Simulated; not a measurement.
# Timings for Nb2N2: PBE, RPA@PBE and more

Nb2N2 has 4 atoms, and is taken here as neutral and with spin multiplicity 5, which need not be its ground state. A run at the RPA@PBE/def2-TZVP level (142 basis functions) finished in 4.8 s, on 4 threads of an Arm Neoverse V1, building on an earlier run. Every run below took under a minute.

Neighbour distances: Nb–Nb 2.77 Å, Nb–N 1.87 Å. Single points, run with an electronic-structure code. Settings: def2-TZVP (142 functions); unrestricted; no search from other starts; core potential; started from an earlier run. Each one ran with 4 threads of an Arm Neoverse V1.

| Method | Energy (hartree) | Correlation energy (hartree) | Wall time | Notes |
| --- | --- | --- | --- | --- |
| PBE-D4 | −223.43386 | – | 3.7 s |  |
| r²SCAN-D4 | −223.50073 | – | 18 s |  |
| HF | −221.65948 | – | 3.1 s |  |
| B3LYP-D4 | −223.51640 | – | 9.0 s |  |
| PBE0-D4 | −223.33269 | – | 11 s |  |
| r²SCAN0-D4 | −223.36817 | – | 21 s |  |
| B2PLYP | −223.19650 | – | 12 s | 2 frozen orbitals |
| RPA@PBE | −223.19467 | −1.64466 | 4.8 s | 2 frozen orbitals |

No ratio to PBE-D4 is drawn for the higher levels, because of a start from an earlier run. ⟨S²⟩ of the unrestricted determinant reaches 7.00, against 6.00 for a pure spin state.

The RPA@PBE run was launched with `dft run in.yaml --threads 4 --pin off --events-out ev --progress --plain --max-ram 3916MiB`.

Times are wall-clock times, each measured once on a shared host, where other jobs can slow it. The program was a development build of December 2026, and later builds may differ in speed. Results belong to these settings; their convergence is not shown here.
